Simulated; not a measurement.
# Ta3B3 at 7 levels of theory: results, times and hardware

Ta3B3 has 6 atoms, and is taken here as neutral and with spin multiplicity 5, which need not be its ground state. A run at the CCSD(T)/def2-SVP level (138 basis functions) needed 6.1 min, on 4 threads of an Arm Neoverse V2, building on an earlier run. Every run below took under ten minutes.

Neighbour distances: Ta–Ta 2.43 to 4.17 Å, Ta–B 2.08 to 2.26 Å, B–B 1.55 to 1.61 Å. Single points, run with an electronic-structure code. Settings: unrestricted; no search from other starts; core potential; started from an earlier run. Hardware for each run: 4 threads of an Arm Neoverse V2.

| Method | Basis | Energy (hartree) | Correlation energy (hartree) | Wall time | Notes |
| --- | --- | --- | --- | --- | --- |
| PBE-D4 | def2-TZVP (213 functions) | −245.33165 | – | 14 s |  |
| r²SCAN-D4 | def2-TZVP (213 functions) | −245.35255 | – | 53 s |  |
| HF | def2-TZVP (213 functions) | −242.84667 | – | 18 s |  |
| PBE0-D4 | def2-TZVP (213 functions) | −245.16257 | – | 32 s |  |
| ωB97M-V | def2-TZVP (213 functions) | −244.94176 | – | 2.3 min |  |
| MP2 | def2-TZVP (213 functions) | −244.10276 | −1.25609 | 16 s | 3 frozen orbitals |
| CCSD(T) | def2-SVP (138 functions) | −243.85661 | −1.13723 | 6.1 min | 3 frozen orbitals |

No ratio to PBE-D4/def2-TZVP is drawn for the higher levels, because of different settings or a start from an earlier run. ⟨S²⟩ of the unrestricted determinant reaches 8.00, against 6.00 for a pure spin state. The T1 diagnostic reaches 0.095, so coupled cluster is less dependable here than usual.

The CCSD(T)/def2-SVP run was launched with `dft run in.yaml --threads 4 --pin off --events-out ev --progress --plain --max-ram 8704MiB`.

Each time is the wall time of a single run on a shared host, where other jobs can slow it. The program was a development build of December 2026, and later builds may differ in speed. The results hold for the settings shown, and need not be converged.
